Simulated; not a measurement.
How long does PBE0 take for C4H7BrGe?

C4H7BrGe (SMILES C=[CH][GeH]([Br])[CH]=C) has 13 atoms, and is taken here as neutral and with spin multiplicity 3, which need not be its ground state. A run at the PBE0/def2-SVPD level (215 basis functions) took 13 s, on 4 threads of an Arm Neoverse V1.

Neighbour distances include: Ge–Br 2.35 Å, Ge–C 1.95 Å, C–C 1.34 to 1.35 Å, Ge–H 1.55 Å. Single point, run with an electronic-structure code. Settings: def2-SVPD (215 functions); unrestricted. PBE0 took 13 s on 4 threads of an Arm Neoverse V1. Result: energy −4806.21167 hartree.

Another geometry was used too. Neighbour distances include: Ge–Br 2.30 Å, Ge–C 1.96 to 1.97 Å, C–C 1.32 Å, Ge–H 1.53 Å. Single point, computed with an electronic-structure code. Settings: def2-SVP (155 functions); unrestricted; no search from other starts. r²SCAN-D4 took 7.5 s on 4 threads of an Arm Neoverse V1. Result: energy −4806.83810 hartree.

The PBE0/def2-SVPD run was launched with:
    dft run input.yaml --threads 4 --pin off --max-ram 7830MiB --events-out events.jsonl --progress --plain --runs-dir runs

Each time is the wall time of a single run on a host shared with other jobs, which makes it rough. The program was a development build of December 2026, and later builds may differ in speed. Unless noted, its times include a search for a lower state from other starts. Results belong to these settings; their convergence is not shown here.
